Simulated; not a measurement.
CH4FGeN at 11 levels of theory: results, times and hardware

CH4FGeN (SMILES [F][GeH]1[CH2][NH]1) has 8 atoms, and is taken here as neutral and with spin multiplicity 1. A run at the CCSD(T)/def2-TZVPP level (197 basis functions) took 1.7 min, on 2 threads of an Intel Xeon Platinum 8259CL (Cascade Lake).

Neighbour distances include: Ge–F 1.74 Å, Ge–N 1.84 Å, Ge–C 1.90 Å, C–N 1.50 Å. Single points, computed with an electronic-structure code. Hardware for each run: 2 threads of an Intel Xeon Platinum 8259CL (Cascade Lake).

Method     Basis                       Energy (hartree)  Correlation energy (hartree)  HOMO–LUMO gap (eV)  Dipole (D)  Wall time  Notes
BLYP-D4    def2-TZVPP (197 functions)  −2272.19664       –                             4.18                –           3.3 s
revPBE-D4  def2-TZVPP (197 functions)  −2271.96871       –                             4.32                –           3.1 s
B97M-V     def2-TZVPP (197 functions)  −2271.74227       –                             4.78                –           11 s
r²SCAN-D4  def2-TZVPP (197 functions)  −2272.07200       –                             4.81                0.99        6.0 s      also forces
HSE06-D4   def2-TZVPP (197 functions)  −2271.70057       –                             5.73                –           5.5 s
LC-ωPBE    def2-TZVPP (197 functions)  −2271.78763       –                             11.45               –           3.7 s
PBE0-D4    def2-TZVPP (197 functions)  −2271.70935       –                             6.51                –           4.2 s
PBE-QIDH   def2-TZVPP (197 functions)  −2271.35298       –                             –                   –           9.0 s      12 frozen orbitals
MP2        def2-QZVPP (380 functions)  −2270.75512       −1.19744                      –                   –           26 s       12 frozen orbitals
RPA@PBE    def2-TZVPP (197 functions)  −2270.81020       −1.36871                      –                   –           7.0 s      12 frozen orbitals
CCSD(T)    def2-TZVPP (197 functions)  −2270.43731       −0.93139                      –                   –           1.7 min    12 frozen orbitals

On like hardware and at like settings, PBE-QIDH/def2-TZVPP took about 2.7 times as long as BLYP-D4/def2-TZVPP, RPA@PBE/def2-TZVPP about 2.1 times and CCSD(T)/def2-TZVPP about 31 times. No ratio to BLYP-D4/def2-TZVPP is drawn for r²SCAN-D4/def2-TZVPP or MP2/def2-QZVPP, since the runs differ in settings.

The CCSD(T)/def2-TZVPP run was launched with:
    dft run in.yaml --threads 2 --pin off --events-out ev --progress --plain --max-ram 4352MiB

Each time is the wall time of a single run on a shared host, where other jobs can slow it. The program was a development build of December 2026, and later builds may differ in speed. Unless noted, its times include a search for a lower state from other starts. Results belong to these settings; their convergence is not shown here.
